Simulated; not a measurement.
# Timings for C4H9F2NSi: r²SCAN, CCSD(T) and more

C4H9F2NSi (SMILES FC(F)C1CC[SiH2]N1) has 17 atoms, and is taken here as neutral and with spin multiplicity 1. A run at the CCSD(T)/def2-SVP level (161 basis functions) needed 73 s, on 4 threads of an Arm Neoverse V1. Every run below took under five minutes.

Neighbour distances include: Si–N 1.74 Å, Si–C 1.89 Å, C–F 1.35 to 1.36 Å, C–N 1.45 Å. Single points, run with an electronic-structure code. Each run used 4 threads of an Arm Neoverse V1.
- MP2 (def2-TZVPP, 385 functions; 12 frozen orbitals): 15 s; energy −700.68094 hartree, correlation energy −1.49808 hartree
- CCSD(T) (def2-SVP, 161 functions; 12 frozen orbitals): 73 s; energy −699.87736 hartree, correlation energy −1.28342 hartree

No ratio is drawn from the two times, since the runs differ in settings.

Another geometry was used too. Neighbour distances include: Si–N 1.72 Å, Si–C 1.90 Å, C–F 1.35 to 1.36 Å, C–N 1.44 Å. Single point, run with an electronic-structure code. Settings: def2-SVP (161 functions); no search from other starts. r²SCAN-D4 took 2.7 s on 4 threads of an Arm Neoverse V1. Result: energy −701.16165 hartree.

The CCSD(T)/def2-SVP run was launched with `dft run input.yaml --threads 4 --pin off --max-ram 7830MiB --events-out events.jsonl --progress --plain --runs-dir runs`.

Each time is the wall time of a single run on a shared host, where other jobs can slow it. The program was a development build of December 2026, and later builds may differ in speed. Unless noted, its times include a search for a lower state from other starts. Results belong to these settings; their convergence is not shown here.
